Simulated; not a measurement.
# How long does CCSD(T) take for ZnGeSiH5F?

ZnGeSiH5F (SMILES [F][Zn][GeH2][SiH3]) has 9 atoms, and is taken here as neutral and with spin multiplicity 1. A run at the CCSD(T)/def2-SVP level (120 basis functions) finished in 23 s, on 2 threads of an Intel Xeon Platinum 8259CL (Cascade Lake). Every run below took under a minute.

Neighbour distances include: Zn–Ge 2.37 Å, Ge–Si 2.39 Å, Zn–F 1.76 Å, Ge–H 1.55 Å. Single points, computed with an electronic-structure code. Each one ran with 2 threads of an Intel Xeon Platinum 8259CL (Cascade Lake).
- PBE0 (def2-TZVPD, 233 functions; also forces): 13 s; energy −4248.11093 hartree, HOMO–LUMO gap 6.90 eV, dipole 2.64 D
- MP2 (def2-TZVPP, 255 functions; 20 frozen orbitals): 9.6 s; energy −4246.02794 hartree, correlation energy −1.47651 hartree
- CCSD(T) (def2-SVP, 120 functions; 20 frozen orbitals): 23 s; energy −4244.73322 hartree, correlation energy −0.92273 hartree

No ratio to PBE0/def2-TZVPD is drawn for MP2/def2-TZVPP or CCSD(T)/def2-SVP, since the runs differ in settings.

Another geometry was used too. Neighbour distances include: Zn–Ge 2.35 Å, Ge–Si 2.35 Å, Zn–F 1.73 Å, Ge–H 1.52 Å. Single point, computed with an electronic-structure code. Settings: def2-SVP (120 functions); no search from other starts. r²SCAN-D4 took 2.4 s on 2 threads of an Intel Xeon Platinum 8259CL (Cascade Lake). Result: energy −4247.98652 hartree, HOMO–LUMO gap 4.80 eV.

The CCSD(T)/def2-SVP run was launched with `dft run input.yaml --threads 2 --pin off --max-ram 4350MiB --events-out events.jsonl --progress --plain --runs-dir runs`.

Each time is the wall time of a single run on a host shared with other jobs, which makes it rough. The program was a development build of December 2026, and later builds may differ in speed. Unless noted, its times include a search for a lower state from other starts. The results hold for the settings shown, and need not be converged.
